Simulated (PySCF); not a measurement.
# C3H2LiN2: results and run times by method

C3H2LiN2 has 8 atoms, and is taken here with a charge of +1 and with spin multiplicity 1. A run at the HSE06/def2-TZVP level (181 basis functions) took 18 s in PySCF, on 1 thread of an AMD EPYC 7B13 (Zen 3). Every run below took under a minute.

Neighbour distances: C–N 1.15 Å, C–C 1.46 Å, Li–N 1.91 Å, C–H 1.10 Å. Single points, computed with PySCF 2.14.0 (with in-house routines). Settings: def2-TZVP (181 functions); density fitting. Each run used 1 thread of an AMD EPYC 7B13 (Zen 3).

| Method | Energy (hartree) | HOMO–LUMO gap (eV) | Wall time |
| --- | --- | --- | --- |
| LDA | −230.32521 | 5.64 | 10 s |
| HF | −231.01705 | 12.83 | 1.6 s |
| BHandHLYP | −232.27070 | 9.82 | 3.7 s |
| HSE06 | −232.13721 | 7.30 | 18 s |
| PBE0-D3(BJ) | −232.11915 | 8.09 | 4.7 s |

At the same numerical settings on the same kind of machine, PBE0-D3(BJ) took about 0.46 times as long as LDA. A ratio under one can come from fewer iterations or a quieter host. No ratio to LDA is drawn for HSE06, because of possibly different loads on the hosts.

Each time is the wall time of a single run on a shared host, where other jobs can slow it. The results hold for the settings shown, and need not be converged.
